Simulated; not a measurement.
# The cost of calculations on Zn24InC3H11O25

The system is a slab of composition Zn24InC3H11O25. A run at the HSE06-D3(BJ) level (64 atoms, 1×1×1 k mesh) finished in 14 s, on one NVIDIA H100 GPU and 4 threads of an AMD EPYC 7R13 (Zen 3). Every run below took under a minute.

Cell: 64 atoms, edges of 9.750, 10.414 and 19.253 Å, angles of 90°. Single points, computed with an electronic-structure code. Settings: a 1×1×1 k mesh; no spin polarisation. Each run used one NVIDIA H100 GPU and 4 threads of an AMD EPYC 7R13 (Zen 3).

| Method | Basis | Gap (eV) | Largest force (eV/Å) | Wall time | Notes |
| --- | --- | --- | --- | --- | --- |
| PBE-D3(BJ) | PAW, 420 eV | 0.34 | 1.629 | 4.9 s | also forces |
| PBEsol | PAW, 420 eV | 0.33 | 1.875 | 6.1 s | also forces |
| r²SCAN+rVV10 | PAW, 500 eV | 0.40 | 1.932 | 14 s | also forces |
| HSE06-D3(BJ) | PAW, 420 eV | 0.77 | – | 14 s |  |

No ratio to PBE-D3(BJ) is drawn for r²SCAN+rVV10 or HSE06-D3(BJ), since the runs differ in settings. From PBE-D3(BJ) to HSE06-D3(BJ) the gap goes from 0.34 to 0.77 eV. The forces show that the atoms are well away from equilibrium.

Times are wall-clock times, each measured once on a host shared with other jobs, which makes it rough. Other jobs may have used the GPU too. The times of the program are those of a development build of December 2026. Gaps lie between the cell's highest filled and lowest empty level on the k mesh. Results belong to these settings; their convergence is not shown here.
